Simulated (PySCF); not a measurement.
# What BP86 and CAM-B3LYP cost for C3H9Sm

C3H9Sm has 13 atoms, and is taken here as neutral and with spin multiplicity 1. A run at the CAM-B3LYP level (120 basis functions) finished in 15 s in PySCF, on 2 threads of an Arm Neoverse V2, building on an earlier run.

Neighbour distances: Sm–C 2.41 Å, C–H 1.11 Å. Single points with forces, computed with PySCF 2.14.0. Settings: Sm lcecp-1-SVP with ECP51, C def2-SVP, H def2-SVP (120 functions); density fitting; 5 f electrons in the core, outside the multiplicity; started from an earlier run. Each run used 2 threads of an Arm Neoverse V2.

| Method | Energy (hartree) | HOMO–LUMO gap (eV) | Dipole (D) | Wall time |
| --- | --- | --- | --- | --- |
| BP86 | −154.37678 | 2.84 | 4.12 | 13 s |
| CAM-B3LYP | −154.19044 | 6.43 | 4.81 | 15 s |

No cost ratio is given, because of a start from an earlier run.

The CAM-B3LYP run was launched with `OMP_NUM_THREADS=2 python run.py`.

Times are wall-clock times, each measured once on a shared host, where other jobs can slow it. The results hold for the settings shown, and need not be converged.
